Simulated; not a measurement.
# The cost of calculations on CH8AlNSi2

CH8AlNSi2 (SMILES [AlH2][SiH]1CN1[SiH3]) has 13 atoms, and is taken here as neutral and with spin multiplicity 1. A run at the CCSD(T)/def2-TZVPP level (300 basis functions) finished in 3.2 min, on 4 threads of an Arm Neoverse V2.

Neighbour distances include: Al–Si 2.46 Å, Si–N 1.69 to 1.80 Å, Si–C 1.85 Å, C–N 1.48 Å. Single points, computed with an electronic-structure code. Each one ran with 4 threads of an Arm Neoverse V2.

| Method | Basis | Energy (hartree) | Correlation energy (hartree) | HOMO–LUMO gap (eV) | Dipole (D) | Wall time | Notes |
| --- | --- | --- | --- | --- | --- | --- | --- |
| PBE-D4 | def2-TZVPP (300 functions) | −918.56561 | – | 3.74 | 0.94 | 3.2 s | also forces |
| r²SCAN-D4 | def2-TZVPP (300 functions) | −918.98672 | – | 4.21 | 0.96 | 6.5 s | also forces |
| PBE0-D4 | def2-TZVPP (300 functions) | −918.65588 | – | 5.67 | – | 4.2 s |  |
| ωB97M-V | def2-TZVPP (300 functions) | −919.00713 | – | 9.51 | 0.69 | 15 s | also forces |
| ωB97X-V | def2-TZVPP (300 functions) | −918.96089 | – | 9.90 | – | 9.5 s |  |
| B2PLYP | def2-TZVPP (300 functions) | −918.67284 | – | – | – | 7.5 s | 17 frozen orbitals |
| MP2 | def2-QZVPP (564 functions) | −917.57793 | −0.76064 | – | – | 29 s | 17 frozen orbitals |
| CCSD(T) | def2-TZVPP (300 functions) | −917.59068 | −0.80323 | – | – | 3.2 min | 17 frozen orbitals |

On like hardware and at like settings, r²SCAN-D4/def2-TZVPP took about 2.0 times as long as PBE-D4/def2-TZVPP, and ωB97M-V/def2-TZVPP about 4.5 times. No ratio to PBE-D4/def2-TZVPP is drawn for the other higher levels, since the runs differ in settings.

The CCSD(T)/def2-TZVPP run was launched with `dft run in.yaml --threads 4 --pin off --events-out ev --progress --plain --max-ram 10444MiB`.

Times are wall-clock times, each measured once on a shared host, where other jobs can slow it. The program was a development build of December 2026, and later builds may differ in speed. Unless noted, its times include a search for a lower state from other starts. The results hold for the settings shown, and need not be converged.
